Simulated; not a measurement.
# CH2AlBr2F at 2 levels of theory: results, times and hardware

CH2AlBr2F has 7 atoms, and is taken here as neutral and with spin multiplicity 1. A run at the r²SCAN-D4/def2-SVP level (120 basis functions) needed 2.6 s, on 2 threads of an Arm Neoverse V1. Every run below took under ten seconds.

Neighbour distances include: Al–Br 2.59 Å, C–Br 2.04 Å, Al–C 2.11 Å, C–F 1.38 Å. No bond of normal length joins CHAlBrF and HBr, which come within 2.31 Å. Single points, computed with an electronic-structure code. Hardware for each run: 2 threads of an Arm Neoverse V1.
- r²SCAN-D4 (def2-SVP, 120 functions; no search from other starts): 2.6 s; energy −5528.93383 hartree
- HF (STO-3G, 57 functions): 0.34 s; energy −5464.89414 hartree

No cost ratio is given, since the runs differ in settings.

The r²SCAN-D4/def2-SVP run was launched with `dft run input.yaml --threads 2 --pin off --max-ram 4350MiB --events-out events.jsonl --progress --plain --runs-dir runs`.

Times are wall-clock times, each measured once on a host shared with other jobs, which makes it rough. The times of the program are those of a development build of December 2026. Unless noted, its times include a search for a lower state from other starts. The results hold for the settings shown, and need not be converged.
